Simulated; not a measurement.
# Timings for PdI2: PBE, RPA@PBE and more

PdI2 has 3 atoms, and is taken here as neutral and with spin multiplicity 5, which need not be its ground state. A run at the RPA@PBE/def2-TZVP level (140 basis functions) took 15 s, on 4 threads of an Arm Neoverse N1, building on an earlier run.

Neighbour distances: Pd–I 2.64 Å. Single points, computed with an electronic-structure code. Settings: unrestricted; no search from other starts. Hardware for each run: 4 threads of an Arm Neoverse N1.

| Method | Basis | Energy (hartree) | Correlation energy (hartree) | Wall time | Notes |
| --- | --- | --- | --- | --- | --- |
| LDA | def2-TZVP (140 functions) | −722.21086 | – | 6.0 s | core potential; started from an earlier run |
| PBE-D4 | def2-TZVP (140 functions) | −723.26669 | – | 12 s | core potential; started from an earlier run |
| r²SCAN-D4 | def2-TZVP (140 functions) | −723.54034 | – | 29 s | core potential; started from an earlier run |
| HF | STO-3G (81 functions) | −18590.81221 | – | 6.0 s |  |
| HSE06-D4 | def2-TZVP (140 functions) | −723.26103 | – | 18 s | core potential; started from an earlier run |
| PBE0-D4 | def2-TZVP (140 functions) | −723.26433 | – | 19 s | core potential; started from an earlier run |
| ωB97M-V | def2-TZVP (140 functions) | −723.11521 | – | 95 s | core potential; started from an earlier run |
| MP2 | def2-TZVP (140 functions) | −721.72381 | −1.39690 | 10 s | 8 frozen orbitals; core potential; started from an earlier run |
| RPA@PBE | def2-TZVP (140 functions) | −722.11545 | −1.91717 | 15 s | 8 frozen orbitals; core potential; started from an earlier run |

No ratio to PBE-D4/def2-TZVP is drawn for the higher levels, because of a start from an earlier run.

The RPA@PBE/def2-TZVP run was launched with `dft run in.yaml --threads 4 --pin off --events-out ev --progress --plain --max-ram 3916MiB`.

Each time is the wall time of a single run on a shared host, where other jobs can slow it. The program was a development build of December 2026, and later builds may differ in speed. The results hold for the settings shown, and need not be converged.
